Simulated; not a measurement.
What HF and r²SCAN cost for InSiH3OF2

InSiH3OF2 has 8 atoms, and is taken here as neutral and with spin multiplicity 1. A run at the r²SCAN-D4/def2-SVP level (101 basis functions) needed 1.9 s, on 2 threads of an Arm Neoverse V2. Every run below took under ten seconds.

Neighbour distances include: In–F 2.15 Å, Si–F 1.64 Å, Si–O 1.60 Å, Si–H 1.45 Å. No bond of normal length joins InF and SiH3OF, which come within 1.74 Å. Single points, run with an electronic-structure code. Each one ran with 2 threads of an Arm Neoverse V2.

Method     Basis                     Energy (hartree)  HOMO–LUMO gap (eV)  Wall time  Notes
r²SCAN-D4  def2-SVP (101 functions)  −756.11943        4.75                1.9 s      no search from other starts; core potential
HF         STO-3G (54 functions)     −6240.12422       –                   0.49 s

No cost ratio is given, since the runs differ in settings.

The r²SCAN-D4/def2-SVP run was launched with:
    dft run input.yaml --threads 2 --pin off --max-ram 5220MiB --events-out events.jsonl --progress --plain --runs-dir runs

Each time is the wall time of a single run on a shared host, where other jobs can slow it. The program was a development build of December 2026, and later builds may differ in speed. Unless noted, its times include a search for a lower state from other starts. Results belong to these settings; their convergence is not shown here.
